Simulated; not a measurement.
The cost of calculations on LaGa

The system is a crystal of composition LaGa. A run at the r²SCAN level (4 atoms, 12×12×8 k mesh) took 2.3 min, on 1 thread of an Intel Xeon at 2.5 GHz (Skylake/Cascade Lake). Every run below took under five minutes.

Cell: 4 atoms, space group P6_3/mmc, edges of 5.119, 5.119 and 5.123 Å, angles of 90°, 90° and 120°, 29.06 Å³ per atom. Single points with forces and stress, computed with an electronic-structure code. Settings: a 12×12×8 k mesh; no spin polarisation. Each one ran with 1 thread of an Intel Xeon at 2.5 GHz (Skylake/Cascade Lake).

Method  Basis        Gap (eV)  Pressure (GPa)  Wall time  Notes
PBE     PAW, 420 eV  none      0.0             3.4 min    also bands on a path, DOS, Bader charges and populations
r²SCAN  PAW, 500 eV  none      −0.4            2.3 min

No ratio is drawn from the two times, since the runs differ in settings.

The r²SCAN run was launched with:
    dft run input.yaml --threads 1 --pin off --max-ram 2560MiB --backend cpu --events-out ev --progress --plain --runs-dir out

Times are wall-clock times, each measured once on a host shared with other jobs, which makes it rough. The times of the program are those of a development build of December 2026. Results belong to these settings; their convergence is not shown here.
